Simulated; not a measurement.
# What PBE and HSE06 cost for CdGeAs2

The system is a crystal of composition CdGeAs2. A run at the HSE06 level (8 atoms, 4×4×4 k mesh) took 2.8 min, on one NVIDIA H100 GPU and 2 threads of an AMD EPYC 7R13 (Zen 3). Every run below took under five minutes.

Cell: 8 atoms, space group R3m, edges of 13.792 Å, angles of 17.7°, 26.35 Å³ per atom. Single points with forces and stress, computed with an electronic-structure code. Settings: no spin polarisation.
- PBE (plane waves to 420 eV with PAW; 8×8×8 mesh; also bands on a path and fields on a grid): 58 s on 2 threads of an AMD EPYC 7R13 (Zen 3); no gap, pressure 1.9 GPa, largest force 0.214 eV/Å
- r²SCAN (plane waves to 500 eV with PAW; 6×6×6 mesh): 45 s on 2 threads of an Arm Neoverse V2; no gap, pressure 0.0 GPa, largest force 0.001 eV/Å
- HSE06 (plane waves to 420 eV with PAW; 4×4×4 mesh; also bands on a path): 2.8 min on one NVIDIA H100 GPU and 2 threads of an AMD EPYC 7R13 (Zen 3); no gap, pressure −0.1 GPa, largest force 0.188 eV/Å

No ratio to PBE is drawn for r²SCAN or HSE06, since the runs differ in hardware and settings.

Starting cell: 8 atoms, space group R3m, edges of 13.963 Å, angles of 17.7°, 27.31 Å³ per atom. Relaxation of cell and atoms, computed with an electronic-structure code. Further output: fields on a grid. Settings: plane waves to 500 eV with PAW; a 6×6×6 k mesh; no spin polarisation. r²SCAN took 3.3 min on 2 threads of an AMD EPYC 7R13 (Zen 3). Result: relaxed volume 26.35 Å³/atom, no gap.

The r²SCAN (relaxation) run was launched with `dft run input.yaml --threads 2 --pin off --max-ram 20275MiB --backend cpu --events-out ev --progress --plain --runs-dir out`.

Each time is the wall time of a single run on a shared host, where other jobs can slow it. Other jobs may have used the GPU too. The program was a development build of December 2026, and later builds may differ in speed. The results hold for the settings shown, and need not be converged.
